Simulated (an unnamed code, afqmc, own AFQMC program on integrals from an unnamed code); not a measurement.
# Timings for NHCl: PBE, CCSDT(Q) and more

NHCl has 3 atoms, and is taken here as neutral and with spin multiplicity 4, which need not be its ground state. A run at the CCSDT(Q)/cc-pVTZ level (78 basis functions) took 14 s in the unnamed code, on one NVIDIA H100 GPU and 2 threads of an AMD EPYC 7R13 (Zen 3).

Neighbour distances: Cl–H 1.28 Å. No bond of normal length joins HCl and N, which come within 1.36 Å. The geometry need not be a minimum. Single points, run with the unnamed code.

| Method | Basis | Energy (hartree) | Correlation energy (hartree) | Wall time | Hardware | Notes |
| --- | --- | --- | --- | --- | --- | --- |
| BLYP | cc-pVTZ (78 functions) | −515.39483 | – | 0.82 s | 1 thread, AMD EPYC 7R13 (Zen 3) | unrestricted |
| PBE | cc-pVTZ (78 functions) | −515.15364 | – | 0.85 s | 1 thread, AMD EPYC 7R13 (Zen 3) | unrestricted |
| r²SCAN | cc-pVTZ (78 functions) | −515.35746 | – | 2.2 s | 1 thread, AMD EPYC 7R13 (Zen 3) | unrestricted |
| HF | cc-pVTZ (78 functions) | −514.46874 | – | 0.43 s | 1 thread, AMD EPYC 7R13 (Zen 3) | unrestricted |
| B3LYP | cc-pVTZ (78 functions) | −515.42820 | – | 0.97 s | 1 thread, AMD EPYC 7R13 (Zen 3) | unrestricted |
| PBE0 | cc-pVTZ (78 functions) | −515.19790 | – | 1.1 s | 1 thread, AMD EPYC 7R13 (Zen 3) | unrestricted |
| ωB97M-V | cc-pVTZ (78 functions) | −515.36675 | – | 3.4 s | 1 thread, AMD EPYC 7R13 (Zen 3) | unrestricted |
| B2PLYP | cc-pVTZ (78 functions) | −515.24124 | – | 1.4 s | 1 thread, AMD EPYC 7R13 (Zen 3) | 6 frozen orbitals; unrestricted |
| RPA@PBE | cc-pVTZ (78 functions) | −515.00317 | −0.56405 | 1.1 s | 1 thread, AMD EPYC 7R13 (Zen 3) | 6 frozen orbitals; unrestricted |
| SC-NEVPT2(5,5) | cc-pVTZ (78 functions) | −514.77832 | – | 3.7 s | 1 × NVIDIA H100 + 2 threads, AMD EPYC 7R13 (Zen 3) | frozen core; restricted open-shell |
| CCSD(T) | cc-pVTZ (78 functions) | −514.82680 | −0.35806 | 16 s | 1 thread, AMD EPYC 7R13 (Zen 3) | 6 frozen orbitals; unrestricted; also forces |
| CCSD(T) | def2-QZVPP (157 functions) | −514.86542 | −0.38775 | 4.3 s | 1 × NVIDIA H100 + 1 thread, AMD EPYC 7R13 (Zen 3) | 6 frozen orbitals; unrestricted |
| CCSDT(Q) | cc-pVTZ (78 functions) | −514.82827 | −0.35952 | 14 s | 1 × NVIDIA H100 + 2 threads, AMD EPYC 7R13 (Zen 3) | 6 frozen orbitals; unrestricted |
| CCSDTQ | 6-31G (24 functions) | −514.48056 | −0.09824 | 33 s | 1 × NVIDIA H100 + 2 threads, AMD EPYC 7R13 (Zen 3) | 6 frozen orbitals; unrestricted |
| full CI | 6-31G (24 functions) | −514.48049 | – | 37 s | 1 × NVIDIA H100 + 2 threads, AMD EPYC 7R13 (Zen 3) | 6 frozen orbitals; restricted open-shell |

No ratio to PBE/cc-pVTZ is drawn for the higher levels, because of different hardware or settings or searches for a lower state. CCSDT(Q)/cc-pVTZ lies 1.47 millihartree below CCSD(T)/cc-pVTZ.

The geometry is the same as above. Single point, run with afqmc (an in-house AFQMC program). Settings: cc-pVTZ (78 functions); unrestricted; 13 correlated electrons; integrals made beforehand. AFQMC/HF (phaseless, with the HF trial state; statistical error 1.02 millihartree) result: energy −514.82814 hartree.

The CCSDT(Q)/cc-pVTZ run was launched with `dft run in.yaml --threads 2 --pin off --events-out ev --progress --plain --max-ram 16896MiB --backend cuda --devices 0, --max-vram 18GiB`.

Times are wall-clock times, each measured once on a shared host, where other jobs can slow it. Other jobs may have used the GPU too. The times of the unnamed code are those of a development build of December 2026. Unless noted, its times include a search for a lower state from other starts. The results hold for the settings shown, and need not be converged.
